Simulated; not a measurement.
How long does CCSD(T) take for C2H4BN?

C2H4BN has 8 atoms, and is taken here as neutral and with spin multiplicity 1. A run at the CCSD(T)/def2-TZVPP level (180 basis functions) took 41 s, on 2 threads of an Arm Neoverse V1. Every run below took under a minute.

Neighbour distances: C–N 1.16 Å, B–C 1.57 Å, C–H 1.09 to 1.10 Å. No bond of normal length joins CBN and CH4, which come within 2.16 Å. Single points, run with an electronic-structure code. Settings: def2-TZVPP (180 functions). Each run used 2 threads of an Arm Neoverse V1.

Method     Energy (hartree)  Correlation energy (hartree)  HOMO–LUMO gap (eV)  Wall time  Notes
PBE-D4     −157.90821        –                             –                   1.5 s
r²SCAN-D4  −158.01856        –                             –                   3.1 s
B3LYP-D4   −158.14210        –                             –                   2.0 s
PBE0-D4    −157.91808        –                             3.98                2.2 s
ωB97M-V    −158.05782        –                             –                   7.0 s
CCSD(T)    −157.78632        −0.66496                      –                   41 s       4 frozen orbitals

At the same numerical settings on the same kind of machine, r²SCAN-D4 took about 2.0 times as long as PBE-D4, ωB97M-V about 4.7 times and CCSD(T) about 27 times.

The CCSD(T) run was launched with:
    dft run in.yaml --threads 2 --pin off --events-out ev --progress --plain --max-ram 4352MiB

Times are wall-clock times, each measured once on a host shared with other jobs, which makes it rough. The program was a development build of December 2026, and later builds may differ in speed. Unless noted, its times include a search for a lower state from other starts. The results hold for the settings shown, and need not be converged.
